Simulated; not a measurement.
# The cost of calculations on C30H18O

C30H18O (SMILES Oc1cc2c3ccccc3c3c4ccccc4c4ccccc4c3c2c2ccccc12) has 49 atoms, and is taken here as neutral and with spin multiplicity 3, which need not be its ground state. A run at the PBE0-D4/def2-TZVP level (1069 basis functions) finished in 25 s, on one NVIDIA H100 GPU and 2 threads of an AMD EPYC 7R13 (Zen 3).

Neighbour distances: C–O 1.36 Å, C–C 1.38 to 1.46 Å, O–H 0.98 Å, C–H 1.10 Å. Single points, run with an electronic-structure code. Settings: def2-TZVP (1069 functions); unrestricted; no search from other starts; density fitting. Hardware for each run: one NVIDIA H100 GPU and 2 threads of an AMD EPYC 7R13 (Zen 3).
- PBE-D4 (started from an earlier run): 21 s; energy −1228.19863 hartree
- PBE0-D4: 25 s; energy −1228.27317 hartree

No cost ratio is given, since the runs differ in settings.

The PBE0-D4 run was launched with `dft run in.yaml --threads 2 --pin off --events-out ev --progress --plain --max-ram 32768MiB --backend cuda --devices 0, --max-vram 18GiB`.

Times are wall-clock times, each measured once on a host shared with other jobs, which makes it rough. Other jobs may have used the GPU too. The program was a development build of December 2026, and later builds may differ in speed. The results hold for the settings shown, and need not be converged.
